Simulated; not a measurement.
How long does MP2 take for C3H6O?

C3H6O has 10 atoms, and is taken here with a charge of −1 and with spin multiplicity 2. A run at the MP2/aug-cc-pVDZ level (146 basis functions) needed 5.4 s, on 1 thread of an Arm Neoverse V2. Every run below took under ten seconds.

Neighbour distances: C–O 1.39 Å, C–C 1.48 to 1.51 Å, O–H 0.96 Å, C–H 1.08 to 1.09 Å. Single point, computed with an electronic-structure code. Settings: STO-3G (26 functions); unrestricted. B3LYP-D3(BJ)-ATM took 0.50 s on 4 threads of an Intel Xeon Platinum 8488C (Sapphire Rapids). Result: energy −190.23666 hartree.

Neighbour distances: C–O 1.39 Å, C–C 1.48 to 1.51 Å, O–H 0.96 Å, C–H 1.08 to 1.09 Å. Single point, run with an electronic-structure code. Settings: aug-cc-pVDZ (146 functions); unrestricted; no search from other starts. MP2 (4 frozen orbitals) took 5.4 s on 1 thread of an Arm Neoverse V2. Result: energy −192.54327 hartree, correlation energy −0.63919 hartree.

The MP2/aug-cc-pVDZ run was launched with:
    dft run in.yaml --threads 1 --pin off --max-ram 3480MiB --events-out events.jsonl --progress --plain --runs-dir runs

Each time is the wall time of a single run on a host shared with other jobs, which makes it rough. The times of the program are those of a development build of December 2026. Unless noted, its times include a search for a lower state from other starts. Results belong to these settings; their convergence is not shown here.
